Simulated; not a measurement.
How long does PBE0 take for TiH2Cl3F?

TiH2Cl3F has 7 atoms, and is taken here as neutral and with spin multiplicity 1. A geometry optimisation at the PBE0-D4/def2-SVP level (109 basis functions) needed 29 s, on 4 threads of an Arm Neoverse V1. Every run below took under a minute.

Neighbour distances at the start: Ti–Cl 2.15 to 2.17 Å, Ti–H 1.69 Å, F–H 0.92 Å. No bond of normal length joins TiHCl3 and HF, which come within 1.86 Å. Geometry optimisation, run with an electronic-structure code. Settings: def2-SVP (109 functions). PBE0-D4 took 29 s on 4 threads of an Arm Neoverse V1. Result: energy −2329.91597 hartree, dipole 1.71 D.

Neighbour distances at the start: Ti–Cl 2.18 to 2.20 Å, Ti–H 1.70 Å, F–H 0.93 Å. No bond of normal length joins TiHCl3 and HF, which come within 1.86 Å. Geometry optimisation, run with an electronic-structure code. Settings: def2-SVP (109 functions). BLYP-D4 took 41 s on 2 threads of an Intel Xeon 6975P-C (Granite Rapids). Result: energy −2330.77390 hartree, dipole 0.23 D.

The PBE0-D4 run was launched with:
    dft run input.yaml --threads 4 --pin off --max-ram 5120MiB --backend cpu --events-out ev --progress --plain --runs-dir out

Each time is the wall time of a single run on a shared host, where other jobs can slow it. The program was a development build of December 2026, and later builds may differ in speed. Unless noted, its times include a search for a lower state from other starts. The results hold for the settings shown, and need not be converged.
